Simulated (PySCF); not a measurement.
# The cost of calculations on C4H9PSSi

C4H9PSSi (SMILES C=CC1C([SiH3])[PH]1=S) has 16 atoms, and is taken here as neutral and with spin multiplicity 1. An NMR calculation at the PBE0/pcSseg-1 level (185 basis functions) took 31 s in PySCF, on 1 thread of an Arm Neoverse V2. Every run below took under a minute.

Neighbour distances include: P–S 1.93 Å, C–P 1.81 to 1.84 Å, Si–C 1.89 Å, C–C 1.32 to 1.56 Å. NMR calculations, run with PySCF 2.14.0 (with in-house routines). Settings: density fitting. Each one ran with 1 thread of an Arm Neoverse V2.
- B97-D (def2-SVPD, 227 functions): 49 s; mean C shielding 117.9 ppm, mean H shielding 27.69 ppm, HOMO–LUMO gap 4.05 eV
- BP86 (pcSseg-1, 185 functions): 31 s; mean C shielding 102.3 ppm, mean H shielding 27.50 ppm, HOMO–LUMO gap 4.05 eV
- PBE0 (pcSseg-1, 185 functions; also field gradients and fields on a grid): 31 s; mean C shielding 107.8 ppm, mean H shielding 27.59 ppm, HOMO–LUMO gap 6.01 eV

No ratio to B97-D/def2-SVPD is drawn for PBE0/pcSseg-1, since the runs differ in settings.

Times are wall-clock times, each measured once on a host shared with other jobs, which makes it rough. Results belong to these settings; their convergence is not shown here.
